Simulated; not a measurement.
# Si2NHClF: results and run times by method

Si2NHClF (SMILES F[Si](Cl)=N[SiH]) has 6 atoms, and is taken here as neutral and with spin multiplicity 1. A run at the r²SCAN-D4/def2-SVP level (87 basis functions) took 1.4 s, on 1 thread of an Intel Xeon 6975P-C (Granite Rapids). Every run below took under ten seconds.

Neighbour distances: Si–Cl 1.98 Å, Si–F 1.61 Å, Si–N 1.60 to 1.73 Å, Si–H 1.49 Å. Single points, run with an electronic-structure code. Hardware for each run: 1 thread of an Intel Xeon 6975P-C (Granite Rapids).

| Method | Basis | Energy (hartree) | HOMO–LUMO gap (eV) | Wall time | Notes |
| --- | --- | --- | --- | --- | --- |
| r²SCAN-D4 | def2-SVP (87 functions) | −1193.83430 | 2.63 | 1.4 s | no search from other starts |
| HF | STO-3G (38 functions) | −1178.10946 | – | 0.18 s |  |

No ratio is drawn from the two times, since the runs differ in settings.

The r²SCAN-D4/def2-SVP run was launched with `dft run input.yaml --threads 1 --pin off --max-ram 2610MiB --events-out events.jsonl --progress --plain --runs-dir runs`.

Times are wall-clock times, each measured once on a shared host, where other jobs can slow it. The times of the program are those of a development build of December 2026. Unless noted, its times include a search for a lower state from other starts. The results hold for the settings shown, and need not be converged.
